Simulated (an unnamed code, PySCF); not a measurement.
# The cost of calculations on LiNH3

LiNH3 has 5 atoms, and is taken here with a charge of +1 and with spin multiplicity 1. A run at the CCSD(T)/def2-TZVPPD level (110 basis functions) took 0.85 s in the unnamed code, on 2 threads of an AMD EPYC 9R45 (Zen 5).

Neighbour distances: Li–N 1.96 Å, N–H 1.02 Å. Single points, computed with the unnamed code. Each one ran with 2 threads of an AMD EPYC 9R45 (Zen 5).

| Method | Basis | Energy (hartree) | Correlation energy (hartree) | Wall time | Notes |
| --- | --- | --- | --- | --- | --- |
| PBE-D4 | def2-TZVPPD (110 functions) | −63.83417 | – | 0.30 s |  |
| revPBE-D4 | def2-TZVPPD (110 functions) | −63.91552 | – | 0.30 s |  |
| B97M-V | def2-TZVPPD (110 functions) | −63.94600 | – | 1.1 s |  |
| r²SCAN-D4 | def2-TZVPPD (110 functions) | −63.89318 | – | 1.3 s |  |
| HF | STO-3G (13 functions) | −62.71000 | – | 0.05 s |  |
| B3LYP-D4 | def2-TZVPPD (110 functions) | −63.94230 | – | 0.35 s |  |
| HSE06-D4 | def2-TZVPPD (110 functions) | −63.84113 | – | 1.2 s |  |
| ωB97M-V | def2-TZVPPD (110 functions) | −63.89287 | – | 1.1 s |  |
| B2PLYP | def2-TZVPPD (110 functions) | −63.88013 | – | 0.55 s | 1 frozen orbital |
| MP2 | def2-QZVPPD (197 functions) | −63.80538 | −0.28059 | 0.90 s | 1 frozen orbital |
| CCSD(T) | def2-TZVPPD (110 functions) | −63.81131 | −0.28950 | 0.85 s | 1 frozen orbital |

On like hardware and at like settings, ωB97M-V/def2-TZVPPD took about as long as B97M-V/def2-TZVPPD. No ratio to B97M-V/def2-TZVPPD is drawn for some of the others, because of different settings or a very short run.

Another geometry was used too. Neighbour distances: Li–N 1.97 Å, N–H 1.03 Å. Single points, computed with PySCF 2.14.0 (with in-house routines). Settings: def2-TZVP (63 functions); density fitting. Each one ran with 1 thread of an Arm Neoverse V1.

| Method | Energy (hartree) | HOMO–LUMO gap (eV) |
| --- | --- | --- |
| PBE-D3(BJ) | −63.83283 | 7.66 |
| r²SCAN-D3(BJ) | −63.89065 | 9.00 |
| HF | −63.51852 | 15.20 |
| HSE06 | −63.84897 | 9.17 |

No ratio to PBE-D3(BJ) is drawn for r²SCAN-D3(BJ) or HSE06, because of different settings or a very short run.

The CCSD(T)/def2-TZVPPD run was launched with `dft run in.yaml --threads 2 --pin off --events-out ev --progress --plain --max-ram 5222MiB`.

Times are wall-clock times, each measured once on a shared host, where other jobs can slow it. The unnamed code was a development build of December 2026, and later builds may differ in speed. Unless noted, its times include a search for a lower state from other starts. Results belong to these settings; their convergence is not shown here.
